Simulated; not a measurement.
# BH3TeO2: results and run times by method

BH3TeO2 (SMILES OB(O)[TeH]) has 7 atoms, and is taken here as neutral and with spin multiplicity 1. A run at the CCSD(T)/def2-QZVPP level (343 basis functions) finished in 29 s, on one NVIDIA H100 GPU and 2 threads of an AMD EPYC 7R13 (Zen 3). Every run below took under five minutes.

Neighbour distances: B–Te 2.18 Å, B–O 1.36 Å, Te–H 1.66 Å, O–H 0.96 Å. Single points, run with an electronic-structure code. Settings: core potential.

| Method | Basis | Energy (hartree) | Correlation energy (hartree) | HOMO–LUMO gap (eV) | Dipole (D) | Wall time | Hardware | Notes |
| --- | --- | --- | --- | --- | --- | --- | --- | --- |
| PBE-D4 | def2-TZVPP (185 functions) | −445.11742 | – | 4.33 | 3.36 | 2.0 s | 2 threads, AMD EPYC 7R13 (Zen 3) | also forces |
| r²SCAN-D4 | def2-TZVPP (185 functions) | −445.33665 | – | 4.89 | 3.49 | 3.4 s | 2 threads, AMD EPYC 7R13 (Zen 3) | also forces |
| B3LYP-D4 | def2-TZVPP (185 functions) | −445.42398 | – | 5.61 | 3.43 | 2.7 s | 2 threads, AMD EPYC 7R13 (Zen 3) | also forces |
| PBE0-D4 | def2-TZVPP (185 functions) | −445.13978 | – | 6.20 | – | 2.5 s | 2 threads, AMD EPYC 7R13 (Zen 3) |  |
| ωB97M-V | def2-TZVPP (185 functions) | −445.23592 | – | 9.68 | 3.58 | 8.0 s | 2 threads, AMD EPYC 7R13 (Zen 3) | also forces |
| B2PLYP | def2-TZVPP (185 functions) | −445.02378 | – | – | – | 4.3 s | 2 threads, AMD EPYC 7R13 (Zen 3) | 7 frozen orbitals |
| CCSD(T) | def2-TZVPP (185 functions) | −444.41984 | −1.06352 | – | – | 12 s | 1 × NVIDIA H100 + 2 threads, AMD EPYC 7R13 (Zen 3) | 7 frozen orbitals |
| CCSD(T) | def2-QZVPP (343 functions) | −444.61727 | −1.25073 | – | – | 29 s | 1 × NVIDIA H100 + 2 threads, AMD EPYC 7R13 (Zen 3) | 7 frozen orbitals |

On like hardware and at like settings, r²SCAN-D4/def2-TZVPP took about 1.7 times as long as PBE-D4/def2-TZVPP, and ωB97M-V/def2-TZVPP about 4.0 times. No ratio to PBE-D4/def2-TZVPP is drawn for some of the others, since the runs differ in hardware or settings.

Neighbour distances at the start: B–Te 2.16 Å, B–O 1.41 to 1.43 Å, Te–H 1.71 Å, O–H 0.99 to 1.01 Å. Geometry optimisations, computed with an electronic-structure code. Settings: core potential.

| Method | Basis | Energy (hartree) | Dipole (D) | Wall time | Hardware | Notes |
| --- | --- | --- | --- | --- | --- | --- |
| r²SCAN | def2-SVP (83 functions) | −445.11149 | 1.00 | 3.3 min | 2 threads, Intel Xeon at 2.5 GHz (Skylake/Cascade Lake) | unrestricted |
| B3LYP | def2-SVPD (125 functions) | −445.21209 | 1.27 | 2.0 min | 2 threads, Arm Neoverse V1 |  |

No ratio is drawn from the two times, since the runs differ in hardware and settings.

The CCSD(T)/def2-QZVPP run was launched with `dft run in.yaml --threads 2 --pin off --events-out ev --progress --plain --max-ram 32768MiB --backend cuda --devices 0, --max-vram 18GiB`.

Each time is the wall time of a single run on a host shared with other jobs, which makes it rough. Other jobs may have used the GPU too. The times of the program are those of a development build of December 2026. Unless noted, its times include a search for a lower state from other starts. Results belong to these settings; their convergence is not shown here.
